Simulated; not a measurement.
How long does RPA@PBE take for C6H16CrN6?

C6H16CrN6 has 29 atoms, and is taken here with a charge of +1 and with spin multiplicity 4, which need not be its ground state. A run at the RPA@PBE/def2-TZVP level (513 basis functions) finished in 15 s, on one NVIDIA H100 GPU and 2 threads of an AMD EPYC 7R13 (Zen 3), building on an earlier run. Every run below took under a minute.

Neighbour distances include: Cr–N 2.09 to 2.17 Å, Cr–C 2.00 Å, C–N 1.17 to 1.49 Å, C–C 1.52 Å. Single points, run with an electronic-structure code. Settings: unrestricted; no search from other starts. Hardware for each run: one NVIDIA H100 GPU and 2 threads of an AMD EPYC 7R13 (Zen 3).

Method     Basis                      Energy (hartree)  Correlation energy (hartree)  Wall time  Notes
PBE-D4     def2-TZVP (513 functions)  −1610.45940       –                             16 s       density fitting; started from an earlier run; also forces
r²SCAN-D4  def2-TZVP (513 functions)  −1611.03403       –                             16 s       density fitting; started from an earlier run
HF         STO-3G (94 functions)      −1588.75651       –                             7.0 s
PBE0-D4    def2-SVP (279 functions)   −1609.73403       –                             8.0 s      started from an earlier run
MP2        def2-TZVP (513 functions)  −1609.22298       −2.57257                      12 s       17 frozen orbitals; started from an earlier run
RPA@PBE    def2-TZVP (513 functions)  −1610.56838       −4.14449                      15 s       17 frozen orbitals; started from an earlier run

No ratio to PBE-D4/def2-TZVP is drawn for the higher levels, since the runs differ in settings. ⟨S²⟩ of the unrestricted determinant reaches 4.14, against 3.75 for a pure spin state. A busy host probably lengthened the run of HF/STO-3G.

The RPA@PBE/def2-TZVP run was launched with:
    dft run in.yaml --threads 2 --pin off --events-out ev --progress --plain --max-ram 32768MiB --backend cuda --devices 0, --max-vram 18GiB

Times are wall-clock times, each measured once on a shared host, where other jobs can slow it. Other jobs may have used the GPU too. The times of the program are those of a development build of December 2026. Results belong to these settings; their convergence is not shown here.
